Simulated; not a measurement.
# What HF and r²SCAN cost for C2H6ClSi

C2H6ClSi (SMILES [SiH2]CCCl) has 10 atoms, and is taken here as neutral and with spin multiplicity 2. A run at the r²SCAN-D4/def2-SVP level (94 basis functions) needed 4.2 s, on 2 threads of an Intel Xeon at 2.5 GHz (Skylake/Cascade Lake).

Neighbour distances include: C–Cl 1.80 Å, Si–C 1.91 Å, C–C 1.51 Å, Si–H 1.46 Å. Single points, computed with an electronic-structure code. Settings: unrestricted. Hardware for each run: 2 threads of an Intel Xeon at 2.5 GHz (Skylake/Cascade Lake).

| Method | Basis | Energy (hartree) | Wall time | Notes |
| --- | --- | --- | --- | --- |
| r²SCAN-D4 | def2-SVP (94 functions) | −829.06197 | 4.2 s | no search from other starts |
| HF | STO-3G (34 functions) | −818.44581 | 0.62 s |  |

No ratio is drawn from the two times, since the runs differ in settings.

The r²SCAN-D4/def2-SVP run was launched with `dft run input.yaml --threads 2 --pin off --max-ram 4350MiB --events-out events.jsonl --progress --plain --runs-dir runs`.

Times are wall-clock times, each measured once on a shared host, where other jobs can slow it. The times of the program are those of a development build of December 2026. Unless noted, its times include a search for a lower state from other starts. Results belong to these settings; their convergence is not shown here.
